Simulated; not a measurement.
# What PBE and CCSDT(Q) cost for CGe2

CGe2 has 3 atoms, and is taken here as neutral and with spin multiplicity 1. A run at the CCSDT(Q)/cc-pVTZ level (116 basis functions) finished in 8.5 s, on one NVIDIA H100 GPU and 2 threads of an AMD EPYC 7R13 (Zen 3). Every run below took under a minute.

Neighbour distances: Ge–C 1.85 Å. Single points, run with an electronic-structure code.

| Method | Basis | Energy (hartree) | Correlation energy (hartree) | Wall time | Hardware | Notes |
| --- | --- | --- | --- | --- | --- | --- |
| PBE | cc-pVTZ (116 functions) | −4191.44820 | – | 4.0 s | 1 thread, AMD EPYC 7R13 (Zen 3) | unrestricted |
| r²SCAN | cc-pVTZ (116 functions) | −4192.06845 | – | 9.5 s | 1 thread, AMD EPYC 7R13 (Zen 3) | unrestricted |
| HF | cc-pVTZ (116 functions) | −4188.59406 | – | 24 s | 1 thread, AMD EPYC 7R13 (Zen 3) | unrestricted |
| B3LYP | cc-pVTZ (116 functions) | −4192.21203 | – | 7.0 s | 1 thread, AMD EPYC 7R13 (Zen 3) | unrestricted |
| PBE0 | cc-pVTZ (116 functions) | −4191.53792 | – | 7.0 s | 1 thread, AMD EPYC 7R13 (Zen 3) | unrestricted |
| ωB97M-V | cc-pVTZ (116 functions) | −4191.87209 | – | 26 s | 1 thread, AMD EPYC 7R13 (Zen 3) | unrestricted |
| B2PLYP | cc-pVTZ (116 functions) | −4191.26968 | – | 27 s | 1 thread, AMD EPYC 7R13 (Zen 3) | 29 frozen orbitals; unrestricted |
| MP2 | cc-pVDZ (68 functions) | −4188.75895 | −0.31460 | 31 s | 1 thread, Arm Neoverse V1 | 19 frozen orbitals; unrestricted; also forces |
| RPA@PBE | cc-pVTZ (116 functions) | −4189.10463 | −0.56566 | 10 s | 1 thread, AMD EPYC 7R13 (Zen 3) | 29 frozen orbitals; unrestricted |
| MRCISD+Q(8,8) | cc-pVDZ (68 functions) | −4188.76607 | – | 10 s | 1 thread, Arm Neoverse V1 | frozen core |
| CCSD(T) | cc-pVTZ (116 functions) | −4188.96793 | −0.37442 | 8.0 s | 1 thread, AMD EPYC 7R13 (Zen 3) | 29 frozen orbitals |
| CCSDT | cc-pVDZ (68 functions) | −4188.76678 | −0.32323 | 34 s | 1 thread, Arm Neoverse V1 | 29 frozen orbitals; density fitting; also forces |
| CCSDT(Q) | cc-pVTZ (116 functions) | −4188.97164 | −0.37813 | 8.5 s | 1 × NVIDIA H100 + 2 threads, AMD EPYC 7R13 (Zen 3) | 29 frozen orbitals |

No ratio to PBE/cc-pVTZ is drawn for the higher levels, because of different hardware or settings or searches for a lower state. ⟨S²⟩ of the unrestricted determinant reaches 0.25, against 0.00 for a pure spin state. CCSDT(Q)/cc-pVTZ lies 3.71 millihartree below CCSD(T)/cc-pVTZ.

The CCSDT(Q)/cc-pVTZ run was launched with `dft run in.yaml --threads 2 --pin off --events-out ev --progress --plain --max-ram 24576MiB --backend cuda --devices 0, --max-vram 18GiB`.

Times are wall-clock times, each measured once on a shared host, where other jobs can slow it. Other jobs may have used the GPU too. The times of the program are those of a development build of December 2026. Unless noted, its times include a search for a lower state from other starts. Results belong to these settings; their convergence is not shown here.
